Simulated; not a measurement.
# The cost of calculations on CaCu2

The system is a crystal of composition CaCu2. A relaxation of cell and atoms at the r²SCAN level (6 atoms, 8×8×8 k mesh) needed 75 s, on 1 thread of an Arm Neoverse V2. Every run below took under five minutes.

Starting cell: 6 atoms, space group Fd-3m, edges of 5.205 Å, angles of 60°, 16.62 Å³ per atom. Relaxation of cell and atoms, run with an electronic-structure code. Settings: plane waves to 500 eV with PAW; an 8×8×8 k mesh; no spin polarisation. r²SCAN took 75 s on 1 thread of an Arm Neoverse V2. Result: relaxed volume 17.15 Å³/atom, no gap.

Starting cell: 6 atoms, space group Fd-3m, edges of 5.321 Å, angles of 60°, 17.75 Å³ per atom. Relaxation of cell and atoms, computed with an electronic-structure code. Further output: fields on a grid. Settings: plane waves to 420 eV with PAW; a 10×10×10 k mesh; no spin polarisation. PBE took 58 s on 1 thread of an Arm Neoverse V1. Result: relaxed volume 17.74 Å³/atom, no gap.

The r²SCAN run was launched with `dft run input.yaml --threads 1 --pin off --max-ram 2560MiB --backend cpu --events-out ev --progress --plain --runs-dir out`.

Times are wall-clock times, each measured once on a host shared with other jobs, which makes it rough. The program was a development build of December 2026, and later builds may differ in speed. The results hold for the settings shown, and need not be converged.
